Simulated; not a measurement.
# What r²SCAN and CCSD(T) cost for C4H7P

C4H7P (SMILES CC(C)C#P) has 12 atoms, and is taken here as neutral and with spin multiplicity 1. A run at the CCSD(T)/def2-SVP level (109 basis functions) finished in 7.5 s, on 2 threads of an Arm Neoverse V2.

Neighbour distances: C–P 1.55 Å, C–C 1.47 to 1.54 Å, C–H 1.10 to 1.11 Å. Single points, computed with an electronic-structure code. Each run used 2 threads of an Arm Neoverse V2.

| Method | Basis | Energy (hartree) | Correlation energy (hartree) | Wall time | Notes |
| --- | --- | --- | --- | --- | --- |
| MP2 | def2-TZVPP (264 functions) | −497.13164 | −0.82587 | 6.6 s | 9 frozen orbitals |
| CCSD(T) | def2-SVP (109 functions) | −496.77700 | −0.75796 | 7.5 s | 9 frozen orbitals |

No cost ratio is given, since the runs differ in settings.

Another geometry was used too. Neighbour distances: C–P 1.55 Å, C–C 1.45 to 1.53 Å, C–H 1.09 to 1.10 Å. Single point, run with an electronic-structure code. Settings: def2-SVP (109 functions); no search from other starts. r²SCAN-D4 took 2.0 s on 2 threads of an Arm Neoverse V2. Result: energy −497.60143 hartree.

The CCSD(T)/def2-SVP run was launched with `dft run input.yaml --threads 2 --pin off --max-ram 4350MiB --events-out events.jsonl --progress --plain --runs-dir runs`.

Each time is the wall time of a single run on a shared host, where other jobs can slow it. The times of the program are those of a development build of December 2026. Unless noted, its times include a search for a lower state from other starts. The results hold for the settings shown, and need not be converged.
